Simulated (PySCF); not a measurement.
# GaHOBr2: results and run times by method

The system is GaHOBr2 in a periodic box. A run at the G₀W₀@PBE0 level (5 atoms, 1×1×1 k mesh) finished in 35 s in PySCF, on 2 threads of an Intel Xeon at 2.7 GHz, building on an earlier run. Every run below took under a minute.

Cell: 5 atoms, edges of 13.000, 13.000 and 12.000 Å, angles of 90°. Single points, run with PySCF 2.14.0. Settings: Gaussian basis def2-svp (all-electron); a 1×1×1 k mesh; no spin polarisation; integrals read from an earlier run. Hardware for each run: 2 threads of an Intel Xeon at 2.7 GHz.
- RPA@PBE (28 frozen bands; time includes a second solve with a finite-size correction): 51 s; correlation energy −6.433 eV/atom
- G₀W₀@PBE0 (28 frozen bands): 35 s; gap 11.18 eV

No cost ratio is given, because of a start from an earlier run. The 11.18 eV of G₀W₀@PBE0 is a quasiparticle gap; its starting point has 7.02 eV.

The G₀W₀@PBE0 run was launched with `OMP_NUM_THREADS=2 python -u run.py > log`.

Times are wall-clock times, each measured once on a shared host, where other jobs can slow it. Gaps lie between the cell's highest filled and lowest empty level on the k mesh. Results belong to these settings; their convergence is not shown here.
